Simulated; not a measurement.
# AlBHSeF at 2 levels of theory: results, times and hardware

AlBHSeF has 5 atoms, and is taken here as neutral and with spin multiplicity 1. A run at the r²SCAN-D4/def2-SVP level (83 basis functions) needed 2.0 s, on 1 thread of an Arm Neoverse V2. Every run below took under ten seconds.

Neighbour distances: B–Se 1.71 Å, Al–F 1.66 Å, B–H 1.15 Å. No bond of normal length joins AlF and BHSe, which come within 3.08 Å. Single points, run with an electronic-structure code. Each run used 1 thread of an Arm Neoverse V2.

| Method | Basis | Energy (hartree) | Wall time | Notes |
| --- | --- | --- | --- | --- |
| r²SCAN-D4 | def2-SVP (83 functions) | −2768.76463 | 2.0 s | no search from other starts |
| HF | STO-3G (38 functions) | −2735.54382 | 0.20 s |  |

No ratio is drawn from the two times, since the runs differ in settings.

The r²SCAN-D4/def2-SVP run was launched with `dft run input.yaml --threads 1 --pin off --max-ram 2610MiB --events-out events.jsonl --progress --plain --runs-dir runs`.

Each time is the wall time of a single run on a shared host, where other jobs can slow it. The program was a development build of December 2026, and later builds may differ in speed. Unless noted, its times include a search for a lower state from other starts. The results hold for the settings shown, and need not be converged.
